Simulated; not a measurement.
# The cost of calculations on C2H11BGeSi

C2H11BGeSi (SMILES B[Si](C)(C)[GeH3]) has 16 atoms, and is taken here as neutral and with spin multiplicity 1. A run at the CCSD(T)/def2-SVP level (147 basis functions) took 84 s, on 2 threads of an Intel Xeon at 2.5 GHz (Skylake/Cascade Lake). Every run below took under five minutes.

Neighbour distances include: Ge–Si 2.41 Å, Si–C 1.89 Å, B–Si 1.98 Å, Ge–H 1.54 to 1.55 Å. Single points, computed with an electronic-structure code. Each one ran with 2 threads of an Intel Xeon at 2.5 GHz (Skylake/Cascade Lake).

| Method | Basis | Energy (hartree) | Correlation energy (hartree) | Wall time | Notes |
| --- | --- | --- | --- | --- | --- |
| MP2 | def2-TZVPP (337 functions) | −2472.00640 | −0.85102 | 41 s | 17 frozen orbitals |
| CCSD(T) | def2-SVP (147 functions) | −2471.48204 | −0.80832 | 84 s | 17 frozen orbitals |

No ratio is drawn from the two times, since the runs differ in settings.

Another geometry was used too. Neighbour distances include: Ge–Si 2.40 Å, Si–C 1.92 Å, B–Si 1.95 Å, Ge–H 1.51 Å. Single point, computed with an electronic-structure code. Settings: def2-SVP (147 functions); no search from other starts. r²SCAN-D4 took 6.0 s on 2 threads of an Intel Xeon at 2.5 GHz (Skylake/Cascade Lake). Result: energy −2473.61499 hartree, HOMO–LUMO gap 3.78 eV.

The CCSD(T)/def2-SVP run was launched with `dft run input.yaml --threads 2 --pin off --max-ram 5220MiB --events-out events.jsonl --progress --plain --runs-dir runs`.

Times are wall-clock times, each measured once on a host shared with other jobs, which makes it rough. The program was a development build of December 2026, and later builds may differ in speed. Unless noted, its times include a search for a lower state from other starts. Results belong to these settings; their convergence is not shown here.
